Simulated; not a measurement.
# HgCd3S4 at 2 levels of theory: results, times and hardware

The system is a crystal of composition HgCd3S4. A run at the r²SCAN level (8 atoms, 6×6×6 k mesh) took 37 s, on 2 threads of an Arm Neoverse V1.

Cell: 8 atoms, space group I-42m, edges of 7.215 Å, angles of 131.8°, 131.8° and 70.5°, 25.55 Å³ per atom. Single points with forces and stress, run with an electronic-structure code. Settings: a 6×6×6 k mesh; no spin polarisation. Hardware for each run: 2 threads of an Arm Neoverse V1.
- PBE (plane waves to 420 eV with PAW; also bands on a path): 21 s; gap 0.68 eV, pressure 1.5 GPa, largest force 0.012 eV/Å
- r²SCAN (plane waves to 500 eV with PAW): 37 s; gap 1.07 eV, pressure 0.0 GPa, largest force 0.001 eV/Å

No ratio is drawn from the two times, since the runs differ in settings.

The r²SCAN run was launched with `dft run input.yaml --threads 2 --pin off --max-ram 3686MiB --backend cpu --events-out ev --progress --plain --runs-dir out`.

Times are wall-clock times, each measured once on a shared host, where other jobs can slow it. The times of the program are those of a development build of December 2026. Gaps are read on the k mesh, which can miss the band edges. The results hold for the settings shown, and need not be converged.
